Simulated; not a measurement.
# The cost of calculations on C2H3AlF

C2H3AlF (SMILES C=[CH][Al+][F]) has 7 atoms, and is taken here with a charge of +1 and with spin multiplicity 3, which need not be its ground state. A run at the PBE0/def2-TZVPD level (184 basis functions) needed 50 s, on 1 thread of an AMD EPYC (Zen 3). Every run below took under a minute.

Neighbour distances: Al–F 1.64 Å, Al–C 1.91 Å, C–C 1.36 Å, C–H 1.10 to 1.11 Å. Single point, run with an electronic-structure code. Settings: def2-TZVPD (184 functions); unrestricted. PBE0 took 50 s on 1 thread of an AMD EPYC (Zen 3). Result: energy −419.66707 hartree.

Another geometry was used too. Neighbour distances: Al–F 1.62 Å, Al–C 1.97 Å, C–C 1.33 Å, C–H 1.08 to 1.09 Å. Single point, run with an electronic-structure code. Settings: def2-SVP (75 functions); unrestricted; no search from other starts. r²SCAN-D4 took 33 s on 1 thread of an AMD EPYC (Zen 3). Result: energy −419.55189 hartree.

The PBE0/def2-TZVPD run was launched with `dft run input.yaml --threads 1 --pin off --max-ram 2610MiB --events-out events.jsonl --progress --plain --runs-dir runs`.

Times are wall-clock times, each measured once on a host shared with other jobs, which makes it rough. The times of the program are those of a development build of December 2026. Unless noted, its times include a search for a lower state from other starts. Results belong to these settings; their convergence is not shown here.
